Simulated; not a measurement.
# AlH3SeO at 2 levels of theory: results, times and hardware

AlH3SeO has 6 atoms, and is taken here as neutral and with spin multiplicity 1. A run at the r²SCAN-D4/def2-SVP level (79 basis functions) finished in 2.3 s, on 2 threads of an Intel Xeon at 2.5 GHz (Skylake/Cascade Lake). Every run below took under ten seconds.

Neighbour distances: Al–Se 2.19 Å, Al–O 1.64 Å, O–H 0.95 Å. No bond of normal length joins AlHSeO, H and H, which come within 0.82 Å. Single points, run with an electronic-structure code. Each one ran with 2 threads of an Intel Xeon at 2.5 GHz (Skylake/Cascade Lake).

| Method | Basis | Energy (hartree) | Wall time | Notes |
| --- | --- | --- | --- | --- |
| r²SCAN-D4 | def2-SVP (79 functions) | −2720.55366 | 2.3 s | no search from other starts |
| HF | STO-3G (35 functions) | −2688.10769 | 0.66 s |  |

No cost ratio is given, since the runs differ in settings.

The r²SCAN-D4/def2-SVP run was launched with `dft run input.yaml --threads 2 --pin off --max-ram 4350MiB --events-out events.jsonl --progress --plain --runs-dir runs`.

Each time is the wall time of a single run on a host shared with other jobs, which makes it rough. The program was a development build of December 2026, and later builds may differ in speed. Unless noted, its times include a search for a lower state from other starts. Results belong to these settings; their convergence is not shown here.
